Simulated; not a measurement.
What r²SCAN and CCSD(T) cost for C4H2F2N2

C4H2F2N2 (SMILES Fc1cnc(F)nc1) has 10 atoms, and is taken here as neutral and with spin multiplicity 1. A run at the CCSD(T)/def2-SVP level (122 basis functions) finished in 68 s, on 2 threads of an AMD EPYC (Zen 3).

Neighbour distances: C–F 1.32 to 1.33 Å, C–N 1.32 to 1.33 Å, C–C 1.39 Å, C–H 1.10 Å. Single points, computed with an electronic-structure code. Hardware for each run: 2 threads of an AMD EPYC (Zen 3).

Method   Basis                       Energy (hartree)  Correlation energy (hartree)  Wall time  Notes
MP2      def2-TZVPP (276 functions)  −462.06948        −1.48835                      29 s       8 frozen orbitals
CCSD(T)  def2-SVP (122 functions)    −461.28128        −1.24891                      68 s       8 frozen orbitals

No ratio is drawn from the two times, since the runs differ in settings.

Another geometry was used too. Neighbour distances: C–F 1.32 to 1.34 Å, C–N 1.32 Å, C–C 1.39 Å, C–H 1.08 Å. Single point, computed with an electronic-structure code. Settings: def2-SVP (122 functions); no search from other starts. r²SCAN-D4 took 5.4 s on 2 threads of an AMD EPYC (Zen 3). Result: energy −462.22713 hartree, HOMO–LUMO gap 4.00 eV.

The CCSD(T)/def2-SVP run was launched with:
    dft run input.yaml --threads 2 --pin off --max-ram 5220MiB --events-out events.jsonl --progress --plain --runs-dir runs

Times are wall-clock times, each measured once on a host shared with other jobs, which makes it rough. The program was a development build of December 2026, and later builds may differ in speed. Unless noted, its times include a search for a lower state from other starts. Results belong to these settings; their convergence is not shown here.
